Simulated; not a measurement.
# Timings for C3H6GeO: PBE, CCSD(T) and more

C3H6GeO (SMILES CC#[C][GeH2][OH]) has 11 atoms, and is taken here as neutral and with spin multiplicity 1. A run at the CCSD(T)/def2-TZVPP level (256 basis functions) needed 3.5 min, on 4 threads of an Arm Neoverse V2. Every run below took under five minutes.

Neighbour distances include: Ge–O 1.78 Å, Ge–C 1.89 Å, C–C 1.21 to 1.45 Å, Ge–H 1.53 to 1.54 Å. Single points, run with an electronic-structure code. Each run used 4 threads of an Arm Neoverse V2.

| Method | Basis | Energy (hartree) | Correlation energy (hartree) | HOMO–LUMO gap (eV) | Dipole (D) | Wall time | Notes |
| --- | --- | --- | --- | --- | --- | --- | --- |
| PBE-D4 | def2-TZVPP (256 functions) | −2269.64751 | – | 5.42 | 2.62 | 2.1 s | also forces |
| r²SCAN-D4 | def2-TZVPP (256 functions) | −2270.08142 | – | 5.95 | 2.72 | 4.2 s | also forces |
| PBE0-D4 | def2-TZVPP (256 functions) | −2269.71407 | – | 7.54 | – | 2.7 s |  |
| ωB97M-V | def2-TZVPP (256 functions) | −2270.00277 | – | 11.62 | 2.66 | 10 s | also forces |
| ωB97X-V | def2-TZVPP (256 functions) | −2269.94772 | – | 11.96 | – | 7.0 s |  |
| B2PLYP | def2-TZVPP (256 functions) | −2269.67936 | – | – | – | 5.0 s | 13 frozen orbitals |
| MP2 | def2-QZVPP (497 functions) | −2268.71592 | −1.28395 | – | – | 23 s | 13 frozen orbitals |
| CCSD(T) | def2-TZVPP (256 functions) | −2268.41943 | −1.03810 | – | – | 3.5 min | 13 frozen orbitals |

On like hardware and at like settings, r²SCAN-D4/def2-TZVPP took about 1.9 times as long as PBE-D4/def2-TZVPP, and ωB97M-V/def2-TZVPP about 4.7 times. No ratio to PBE-D4/def2-TZVPP is drawn for the other higher levels, since the runs differ in settings.

The CCSD(T)/def2-TZVPP run was launched with `dft run in.yaml --threads 4 --pin off --events-out ev --progress --plain --max-ram 10444MiB`.

Each time is the wall time of a single run on a shared host, where other jobs can slow it. The program was a development build of December 2026, and later builds may differ in speed. Unless noted, its times include a search for a lower state from other starts. The results hold for the settings shown, and need not be converged.
